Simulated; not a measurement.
# Timings for MgAlH2OI: r²SCAN, CCSD(T) and more

MgAlH2OI (SMILES [AlH2][O][Mg][I]) has 6 atoms, and is taken here as neutral and with spin multiplicity 1. A run at the CCSD(T)/def2-TZVP level (162 basis functions) took 61 s, on 2 threads of an Arm Neoverse V2. Every run below took under five minutes.

Neighbour distances: Mg–I 2.55 Å, Al–O 1.69 Å, Mg–O 1.80 Å, Al–H 1.59 Å. Single points, computed with an electronic-structure code. Settings: core potential. Each one ran with 2 threads of an Arm Neoverse V2.
- PBE0 (def2-TZVPD, 195 functions; also forces): 5.7 s; energy −816.55318 hartree, HOMO–LUMO gap 5.94 eV, dipole 0.30 D
- CCSD(T) (def2-TZVP, 162 functions; 11 frozen orbitals): 61 s; energy −815.44678 hartree, correlation energy −1.01264 hartree

No cost ratio is given, since the runs differ in settings.

Another geometry was used too. Neighbour distances: Mg–I 2.55 Å, Al–O 1.64 Å, Mg–O 1.76 Å, Al–H 1.54 Å. Single point, run with an electronic-structure code. Settings: def2-SVP (86 functions); no search from other starts; core potential. r²SCAN-D4 took 1.4 s on 2 threads of an Arm Neoverse V2. Result: energy −816.60422 hartree.

The CCSD(T)/def2-TZVP run was launched with `dft run input.yaml --threads 2 --pin off --max-ram 4350MiB --events-out events.jsonl --progress --plain --runs-dir runs`.

Times are wall-clock times, each measured once on a host shared with other jobs, which makes it rough. The program was a development build of December 2026, and later builds may differ in speed. Unless noted, its times include a search for a lower state from other starts. Results belong to these settings; their convergence is not shown here.
